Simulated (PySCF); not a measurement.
# How long does B3LYP take for C3H10B3N3?

C3H10B3N3 (SMILES B1NBN(C2CC2)BN1) has 19 atoms, and is taken here as neutral and with spin multiplicity 1. A TDDFT calculation at the B3LYP/def2-SVPD level (260 basis functions) took 53 s in PySCF, on 1 thread of an Arm Neoverse V1.

Neighbour distances include: C–N 1.44 Å, B–N 1.43 Å, C–C 1.50 Å, N–H 1.01 Å. TDDFT calculation with polarisability, computed with PySCF 2.14.0 (with in-house routines). Settings: def2-SVPD (260 functions); density fitting; continuum solvent, chloroform. B3LYP (6 singlets) took 53 s on 1 thread of an Arm Neoverse V1. Result: lowest singlet excitation 6.24 eV, HOMO–LUMO gap 7.16 eV.

The geometry is the same as above. NMR calculation with field gradients, run with PySCF 2.14.0 (with in-house routines). Settings: pcSseg-1 (203 functions); density fitting. PBE0 took 32 s on 1 thread of an Arm Neoverse V1. Result: mean C shielding 165.8 ppm, mean H shielding 28.15 ppm, HOMO–LUMO gap 7.76 eV.

Times are wall-clock times, each measured once on a shared host, where other jobs can slow it. Results belong to these settings; their convergence is not shown here.
